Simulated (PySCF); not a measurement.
# C5H5F3Ge: results and run times by method

C5H5F3Ge (SMILES FC(F)(F)C1=[CH][GeH2][CH]=C1) has 14 atoms, and is taken here as neutral and with spin multiplicity 1. An NMR calculation at the PBE0/pcSseg-1 level (202 basis functions) took 34 s in PySCF, on 1 thread of an Arm Neoverse V2.

Neighbour distances include: Ge–C 1.94 to 1.95 Å, C–F 1.33 to 1.34 Å, C–C 1.35 to 1.50 Å, Ge–H 1.54 Å. NMR calculations, computed with PySCF 2.14.0 (with in-house routines). Settings: pcSseg-1 (202 functions); density fitting. Each run used 1 thread of an Arm Neoverse V2.

| Method | Mean C shielding (ppm) | Mean H shielding (ppm) | HOMO–LUMO gap (eV) | Wall time | Notes |
| --- | --- | --- | --- | --- | --- |
| KT3 | 51.5 | 25.48 | 3.50 | 40 s |  |
| PBE0 | 41.7 | 24.97 | 5.42 | 34 s | continuum solvent, methanol |

No ratio is drawn from the two times, since the runs differ in settings.

Times are wall-clock times, each measured once on a shared host, where other jobs can slow it. Results belong to these settings; their convergence is not shown here.
